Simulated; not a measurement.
# Sn31O63F: results and run times by method

The system is a supercell of composition Sn31O63F with a charge of −1 per cell. A run at the r²SCAN level (95 atoms, 1×1×1 k mesh) took 4.5 s, on one NVIDIA H100 GPU and 4 threads of an AMD EPYC 7R13 (Zen 3).

Cell: 95 atoms, edges of 11.626, 11.626 and 13.654 Å, angles of 54°, 54° and 71.9°, 12.71 Å³ per atom. Single points with forces, run with an electronic-structure code. Settings: a 1×1×1 k mesh; no spin polarisation. Each one ran with one NVIDIA H100 GPU and 4 threads of an AMD EPYC 7R13 (Zen 3).

| Method | Basis | Gap (eV) | Largest force (eV/Å) | Wall time | Notes |
| --- | --- | --- | --- | --- | --- |
| PBE | PAW (an earlier set), 420 eV | 0.05 | 0.010 | 2.2 s | started from an earlier run |
| r²SCAN | PAW (an earlier set), 500 eV | 0.05 | 0.419 | 4.5 s |  |

No cost ratio is given, since the runs differ in settings.

Times are wall-clock times, each measured once on a host shared with other jobs, which makes it rough. Other jobs may have used the GPU too. The program was a development build of December 2026, and later builds may differ in speed. Gaps lie between the cell's highest filled and lowest empty level on the k mesh. The results hold for the settings shown, and need not be converged.
